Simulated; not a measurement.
# How long does HSE06 take for K?

The system is K in a periodic box. A run at the HSE06-D3(BJ) level (1 atom, 1×1×1 k mesh) took 18 s, on one NVIDIA H100 GPU and 2 threads of an AMD EPYC 7R13 (Zen 3). Every run below took under a minute.

Cell: 1 atom, edges of 10.500, 11.000 and 11.500 Å, angles of 90°. Single points, run with an electronic-structure code. Settings: a 1×1×1 k mesh; spin-polarised. Each run used one NVIDIA H100 GPU and 2 threads of an AMD EPYC 7R13 (Zen 3).
- LDA (plane waves to 420 eV with PAW; also forces): 11 s; gap 0.60 eV, net moment 1.00 μB
- PBE (plane waves to 420 eV with PAW; also forces): 17 s; gap 1.05 eV, net moment 1.00 μB
- r²SCAN (plane waves to 500 eV with PAW; also forces): 13 s; gap 1.09 eV, net moment 1.00 μB
- HSE06-D3(BJ) (plane waves to 420 eV with PAW): 18 s; net moment 1.00 μB

No ratio to PBE is drawn for r²SCAN or HSE06-D3(BJ), since the runs differ in settings.

Times are wall-clock times, each measured once on a host shared with other jobs, which makes it rough. Other jobs may have used the GPU too. The times of the program are those of a development build of December 2026. Gaps lie between the cell's highest filled and lowest empty level on the k mesh. The results hold for the settings shown, and need not be converged.
